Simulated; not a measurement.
# The cost of calculations on CH2MgOSi

CH2MgOSi has 6 atoms, and is taken here as neutral and with spin multiplicity 1. A run at the CCSD(T)/def2-TZVPP level (164 basis functions) took 42 s, on 2 threads of an Arm Neoverse V2.

Neighbour distances include: Mg–Si 2.55 Å, Mg–O 2.05 Å, Si–C 1.76 Å, Mg–C 2.44 Å. Single points, computed with an electronic-structure code. Settings: def2-TZVPP (164 functions). Each run used 2 threads of an Arm Neoverse V2.
- PBE-D4: 1.9 s; energy −603.69610 hartree
- r²SCAN-D4: 4.3 s; energy −603.96893 hartree
- B3LYP-D4: 2.5 s; energy −604.13210 hartree
- PBE0-D4: 2.5 s; energy −603.73102 hartree, HOMO–LUMO gap 3.19 eV
- ωB97M-V: 9.5 s; energy −604.01388 hartree
- CCSD(T) (8 frozen orbitals): 42 s; energy −603.16343 hartree, correlation energy −0.77438 hartree

At the same numerical settings on the same kind of machine, r²SCAN-D4 took about 2.3 times as long as PBE-D4, ωB97M-V about 5.0 times and CCSD(T) about 22 times.

The CCSD(T) run was launched with `dft run in.yaml --threads 2 --pin off --events-out ev --progress --plain --max-ram 4352MiB`.

Each time is the wall time of a single run on a host shared with other jobs, which makes it rough. The program was a development build of December 2026, and later builds may differ in speed. Unless noted, its times include a search for a lower state from other starts. The results hold for the settings shown, and need not be converged.
